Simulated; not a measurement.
How long does full CI take for BAs?

BAs has 2 atoms, and is taken here with a charge of +1 and with spin multiplicity 6, which need not be its ground state. A run at the full CI/cc-pVDZ level (41 basis functions) finished in 2.1 min, on 1 thread of an Arm Neoverse N1. Every run below took under five minutes.

Neighbour distances: B–As 1.97 Å. Single points, run with an electronic-structure code. Settings: cc-pVDZ (41 functions). Hardware for each run: 1 thread of an Arm Neoverse N1.

Method               Energy (hartree)  Correlation energy (hartree)  Wall time  Notes
BLYP                 −2260.07279       –                             2.0 s      unrestricted
PBE                  −2259.66193       –                             1.8 s      unrestricted
r²SCAN               −2260.02361       –                             6.0 s      unrestricted; also forces
HF                   −2258.33040       –                             0.78 s     unrestricted
B3LYP                −2260.07328       –                             2.0 s      unrestricted
CAM-B3LYP            −2260.13048       –                             2.3 s      unrestricted
ωB97M-V              −2259.90127       –                             8.5 s      unrestricted; also forces
B2PLYP               −2259.59446       –                             2.3 s      15 frozen orbitals; unrestricted
MP2                  −2258.39787       −0.06999                      3.8 s      15 frozen orbitals; restricted open-shell; also forces
RPA@PBE              −2258.48047       −0.17065                      2.6 s      15 frozen orbitals; unrestricted
FIC-NEVPT4(SD)(7,7)  −2258.41724       –                             3.6 s      frozen core; restricted open-shell
CCSD(T)              −2258.42067       −0.09027                      3.4 s      15 frozen orbitals; unrestricted; also forces
CCSDT(Q)             −2258.42157       −0.09116                      6.5 s      15 frozen orbitals; unrestricted
full CI              −2258.42086       –                             2.1 min    15 frozen orbitals; restricted open-shell

No ratio to PBE is drawn for the higher levels, because of different settings or searches for a lower state. CCSDT(Q) lies 0.90 millihartree below CCSD(T).

The full CI run was launched with:
    dft run in.yaml --threads 1 --pin off --events-out ev --progress --plain --max-ram 2393MiB

Times are wall-clock times, each measured once on a host shared with other jobs, which makes it rough. The program was a development build of December 2026, and later builds may differ in speed. Unless noted, its times include a search for a lower state from other starts. The results hold for the settings shown, and need not be converged.
